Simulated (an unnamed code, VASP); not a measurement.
The cost of calculations on Zn6Se5S

The system is an interface cell of composition Zn6Se5S. A run at the HSE06 level (12 atoms, 4×3×1 k mesh) finished in 6.1 s in the unnamed code, on one NVIDIA GB200 GPU and 8 threads of an Arm Neoverse V2.

Cell: 12 atoms, edges of 3.983, 5.633 and 11.779 Å, angles of 90°. Single points with forces, populations and analysis of states, run with the unnamed code. Settings: a 4×3×1 k mesh; no spin polarisation. Each run used one NVIDIA GB200 GPU and 8 threads of an Arm Neoverse V2.

Method  Basis        Gap (eV)  Largest force (eV/Å)  Wall time
r²SCAN  PAW, 500 eV  1.94      0.041                 2.0 s
HSE06   PAW, 420 eV  2.55      0.055                 6.1 s

No cost ratio is given, since the runs differ in settings.

The cell is the same as above. Single points with forces and stress, run with VASP 6.6.1. Settings: no spin polarisation.

Method  Basis                    k mesh  Gap (eV)  Largest force (eV/Å)  Hardware
PBEsol  PAW (S, Se, Zn), 400 eV  6×4×2   1.26      0.011                 1 MPI rank, AMD EPYC (Zen 5)
r²SCAN  PAW (S, Se, Zn), 440 eV  4×3×1   1.95      0.048                 1 MPI rank, Intel Xeon

The HSE06 run was launched with:
    dft run in.yaml --threads 8 --pin off --max-ram 118750MiB --runs-dir r --events-out ev --progress --plain --backend cuda --devices 0, --max-vram 170GiB

Times are wall-clock times, each measured once on a host shared with other jobs, which makes it rough. Other jobs may have used the GPU too. The unnamed code was a development build of December 2026, and later builds may differ in speed. Gaps lie between the cell's highest filled and lowest empty level on the k mesh. Results belong to these settings; their convergence is not shown here.
